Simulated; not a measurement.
# Timings for C3H4ClI: PBEsol and HSE06

C3H4ClI (SMILES CC(Cl)=CI) has 9 atoms, and is taken here as neutral and with spin multiplicity 3, which need not be its ground state. A run at the HSE06-D3(BJ)/def2-mTZVPP level (140 basis functions) needed 4.3 s, on 4 threads of an Intel Xeon 6975P-C (Granite Rapids).

Neighbour distances: C–I 2.07 Å, C–Cl 1.74 Å, C–C 1.33 to 1.48 Å, C–H 1.08 to 1.09 Å. Single point, run with an electronic-structure code. Settings: def2-mTZVPP (140 functions); unrestricted; core potential. HSE06-D3(BJ) took 4.3 s on 4 threads of an Intel Xeon 6975P-C (Granite Rapids). Result: energy −874.13241 hartree.

Another geometry was used too. Neighbour distances: C–I 2.14 Å, C–Cl 1.98 Å, C–C 1.09 to 1.51 Å, C–H 0.82 to 1.17 Å. The geometry need not be a minimum. Single point, run with an electronic-structure code. Settings: def2-TZVP (204 functions); restricted open-shell; core potential. PBEsol took 8.0 s on 4 threads of an Intel Xeon 6975P-C (Granite Rapids). Result: energy −872.49033 hartree.

The HSE06-D3(BJ)/def2-mTZVPP run was launched with `dft run in.yaml --threads 4 --pin off --events-out ev --progress --plain --max-ram 10444MiB`.

Each time is the wall time of a single run on a shared host, where other jobs can slow it. The program was a development build of December 2026, and later builds may differ in speed. Unless noted, its times include a search for a lower state from other starts. The results hold for the settings shown, and need not be converged.
